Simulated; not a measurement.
# Timings for C2H4ClFOSi: LC-ωPBE and ωB97M-V

C2H4ClFOSi has 10 atoms, and is taken here as neutral and with spin multiplicity 3, which need not be its ground state. A run at the ωB97M-V/cc-pVDZ level (112 basis functions) needed 27 s, on 4 threads of an Arm Neoverse V1. Every run below took under a minute.

Neighbour distances include: C–Cl 1.77 Å, Si–O 1.67 Å, Si–C 1.91 to 2.32 Å, C–F 1.36 Å. Single points, run with an electronic-structure code. Each run used 4 threads of an Arm Neoverse V1.
- LC-ωPBE (ANO-RCC-VTZP, 244 functions; unrestricted): 33 s; energy −1005.14331 hartree
- ωB97M-V (cc-pVDZ, 112 functions; restricted open-shell; also forces): 27 s; energy −1003.02615 hartree, dipole 3.12 D

No cost ratio is given, since the runs differ in settings.

The ωB97M-V/cc-pVDZ run was launched with `dft run in.yaml --threads 4 --pin off --events-out ev --progress --plain --max-ram 10444MiB`.

Each time is the wall time of a single run on a host shared with other jobs, which makes it rough. The program was a development build of December 2026, and later builds may differ in speed. Unless noted, its times include a search for a lower state from other starts. The results hold for the settings shown, and need not be converged.
